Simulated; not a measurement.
Timings for C3H5NSi: LDA, CCSD(T) and more

C3H5NSi has 10 atoms, and is taken here as neutral and with spin multiplicity 1. A run at the CCSD(T)/def2-TZVPP level (236 basis functions) took 5.3 min, on 2 threads of an AMD EPYC 7B13 (Zen 3). Every run below took under ten minutes.

Neighbour distances include: Si–C 1.81 Å, C–N 1.24 to 1.71 Å, C–C 1.32 to 1.58 Å, Si–H 1.48 to 1.49 Å. Single points, run with an electronic-structure code. Hardware for each run: 2 threads of an AMD EPYC 7B13 (Zen 3).

Method     Basis                       Energy (hartree)  Correlation energy (hartree)  HOMO–LUMO gap (eV)  Dipole (D)  Wall time  Notes
LDA        def2-TZVPP (236 functions)  −458.78468        –                             3.14                –           1.4 s
revPBE-D4  def2-TZVPP (236 functions)  −461.40231        –                             3.24                –           2.4 s
B97M-V     def2-TZVPP (236 functions)  −461.40501        –                             3.84                –           9.0 s
r²SCAN-D4  def2-TZVPP (236 functions)  −461.35507        –                             3.67                1.72        5.5 s      also forces
HSE06-D4   def2-TZVPP (236 functions)  −461.13892        –                             4.65                –           3.7 s
LC-ωPBE    def2-TZVPP (236 functions)  −461.25850        –                             10.38               –           3.2 s
PBE0-D4    def2-TZVPP (236 functions)  −461.15541        –                             5.44                –           3.4 s
B2PLYP     def2-TZVPP (236 functions)  −461.21045        –                             –                   –           7.0 s      9 frozen orbitals
MP2        def2-QZVPP (448 functions)  −460.66418        −0.84830                      –                   –           25 s       9 frozen orbitals
RPA@PBE    def2-TZVPP (236 functions)  −461.04508        −1.30252                      –                   –           6.0 s      9 frozen orbitals
CCSD(T)    def2-TZVPP (236 functions)  −460.66385        −0.86454                      –                   –           5.3 min    9 frozen orbitals

At the same numerical settings on the same kind of machine, B2PLYP/def2-TZVPP took about 5.0 times as long as LDA/def2-TZVPP, RPA@PBE/def2-TZVPP about 4.3 times and CCSD(T)/def2-TZVPP about 230 times. No ratio to LDA/def2-TZVPP is drawn for r²SCAN-D4/def2-TZVPP or MP2/def2-QZVPP, since the runs differ in settings.

The CCSD(T)/def2-TZVPP run was launched with:
    dft run in.yaml --threads 2 --pin off --events-out ev --progress --plain --max-ram 4352MiB

Times are wall-clock times, each measured once on a host shared with other jobs, which makes it rough. The times of the program are those of a development build of December 2026. Unless noted, its times include a search for a lower state from other starts. Results belong to these settings; their convergence is not shown here.
